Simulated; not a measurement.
# How long does CCSD(T) take for CH4NSi2?

CH4NSi2 (SMILES N[SiH2]C#[Si-]) has 8 atoms, and is taken here with a charge of −1 and with spin multiplicity 1. A run at the CCSD(T)/def2-TZVPPD level (238 basis functions) needed 8.1 min, on 2 threads of an Arm Neoverse V2. Every run below took under ten minutes.

Neighbour distances: Si–N 1.77 Å, Si–C 1.65 to 1.78 Å, Si–H 1.51 Å, N–H 1.01 Å. Single points, run with an electronic-structure code. Settings: def2-TZVPPD (238 functions). Hardware for each run: 2 threads of an Arm Neoverse V2.
- PBE-D4: 3.4 s; energy −673.89786 hartree
- r²SCAN-D4: 6.5 s; energy −674.19990 hartree
- B3LYP-D4: 5.0 s; energy −674.36528 hartree
- PBE0-D4: 4.2 s; energy −673.95155 hartree, HOMO–LUMO gap 4.57 eV
- ωB97M-V: 15 s; energy −674.22766 hartree
- CCSD(T) (12 frozen orbitals): 8.1 min; energy −673.22586 hartree, correlation energy −0.68690 hartree

At the same numerical settings on the same kind of machine, r²SCAN-D4 took about 1.9 times as long as PBE-D4, ωB97M-V about 4.3 times and CCSD(T) about 140 times.

The CCSD(T) run was launched with `dft run in.yaml --threads 2 --pin off --events-out ev --progress --plain --max-ram 4352MiB`.

Each time is the wall time of a single run on a host shared with other jobs, which makes it rough. The times of the program are those of a development build of December 2026. Unless noted, its times include a search for a lower state from other starts. Results belong to these settings; their convergence is not shown here.
